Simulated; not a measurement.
# What PBEsol and HSE06 cost for InSi17N23

The system is a supercell of composition InSi17N23. A run at the HSE06 level (41 atoms, 1×1×1 shifted k mesh) needed 8.4 s, on one NVIDIA GB300 GPU and 8 threads of an Arm Neoverse V2.

Cell: 41 atoms, edges of 7.625, 7.625 and 8.731 Å, angles of 90°, 90° and 120°, 10.72 Å³ per atom. Single point with forces, populations and analysis of states, run with an electronic-structure code. Settings: plane waves to 420 eV with PAW; a 1×1×1 shifted k mesh; no spin polarisation; symmetry off. HSE06 took 8.4 s on one NVIDIA GB300 GPU and 8 threads of an Arm Neoverse V2. Result: gap 3.87 eV, largest force 0.328 eV/Å.

At one k point in this cell, the results of HSE06 may be off.

Starting cell: 41 atoms, edges of 7.625, 7.625 and 8.731 Å, angles of 90°, 90° and 120°, 10.72 Å³ per atom. Its atoms' positions may differ from those above. Relaxation of the atoms, run with an electronic-structure code. Further output: populations. Settings: plane waves to 420 eV with PAW; a 1×1×1 shifted k mesh; no spin polarisation; symmetry off. PBEsol took 6.0 s on one NVIDIA GB300 GPU and 8 threads of an Arm Neoverse V2. Result: gap 2.63 eV.

The HSE06 run was launched with `dft run in.yaml --threads 8 --pin off --max-ram 118750MiB --runs-dir r --events-out ev --progress --plain --backend cuda --devices 0,`.

Each time is the wall time of a single run on a host shared with other jobs, which makes it rough. Other jobs may have used the GPU too. The times of the program are those of a development build of December 2026. Gaps lie between the cell's highest filled and lowest empty level on the k mesh. The 1×1×1 mesh is coarse, and a denser one would cost more. The results hold for the settings shown, and need not be converged.
